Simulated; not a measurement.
# What PBE and CCSD(T) cost for Pd2H3

Pd2H3 has 5 atoms, and is taken here as neutral and with spin multiplicity 2. A run at the CCSD(T)/def2-TZVP level (98 basis functions) needed 32 s, on 4 threads of an Intel Xeon 6975P-C (Granite Rapids), building on an earlier run. Every run below took under a minute.

Neighbour distances: Pd–Pd 2.57 Å, Pd–H 1.68 to 1.76 Å. Single points, run with an electronic-structure code. Settings: def2-TZVP (98 functions); unrestricted; no search from other starts; core potential; started from an earlier run. Each run used 4 threads of an Intel Xeon 6975P-C (Granite Rapids).

| Method | Energy (hartree) | Correlation energy (hartree) | Dipole (D) | Wall time | Notes |
| --- | --- | --- | --- | --- | --- |
| PBE-D4 | −257.63231 | – | – | 1.4 s |  |
| r²SCAN-D4 | −257.67554 | – | 1.45 | 3.4 s | also forces |
| HF | −255.77383 | – | – | 0.80 s |  |
| B3LYP-D4 | −257.69062 | – | – | 2.2 s |  |
| r²SCAN0-D4 | −257.57122 | – | – | 3.8 s |  |
| ωB97M-V | −257.40772 | – | – | 9.5 s |  |
| PBE-QIDH | −257.29729 | – | – | 1.8 s | no frozen orbitals |
| RPA@PBE | −257.10861 | −1.41396 | – | 1.9 s | no frozen orbitals |
| CCSD(T) | −256.77220 | −0.99836 | – | 32 s | no frozen orbitals |

No ratio to PBE-D4 is drawn for the higher levels, because of different settings or a start from an earlier run.

The CCSD(T) run was launched with `dft run in.yaml --threads 4 --pin off --events-out ev --progress --plain --max-ram 3916MiB`.

Times are wall-clock times, each measured once on a host shared with other jobs, which makes it rough. The program was a development build of December 2026, and later builds may differ in speed. The results hold for the settings shown, and need not be converged.
